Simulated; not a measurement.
# The cost of calculations on C3H8B2F2

C3H8B2F2 (SMILES BC(C)(C)B(F)F) has 15 atoms, and is taken here as neutral and with spin multiplicity 1. A run at the CCSD(T)/def2-SVP level (138 basis functions) took 26 s, on 4 threads of an Arm Neoverse V1.

Neighbour distances include: B–F 1.33 Å, C–C 1.55 Å, B–C 1.56 to 1.59 Å, C–H 1.11 Å. Single points, computed with an electronic-structure code. Hardware for each run: 4 threads of an Arm Neoverse V1.
- MP2 (def2-TZVPP, 329 functions; 7 frozen orbitals): 7.5 s; energy −367.98769 hartree, correlation energy −1.21695 hartree
- CCSD(T) (def2-SVP, 138 functions; 7 frozen orbitals): 26 s; energy −367.39207 hartree, correlation energy −1.05109 hartree

No ratio is drawn from the two times, since the runs differ in settings.

Another geometry was used too. Neighbour distances include: B–F 1.32 Å, C–C 1.55 Å, B–C 1.58 to 1.60 Å, C–H 1.09 Å. Single point, run with an electronic-structure code. Settings: def2-SVP (138 functions); no search from other starts. r²SCAN-D4 took 1.7 s on 4 threads of an Arm Neoverse V1. Result: energy −368.14901 hartree.

The CCSD(T)/def2-SVP run was launched with `dft run input.yaml --threads 4 --pin off --max-ram 7830MiB --events-out events.jsonl --progress --plain --runs-dir runs`.

Times are wall-clock times, each measured once on a shared host, where other jobs can slow it. The program was a development build of December 2026, and later builds may differ in speed. Unless noted, its times include a search for a lower state from other starts. The results hold for the settings shown, and need not be converged.
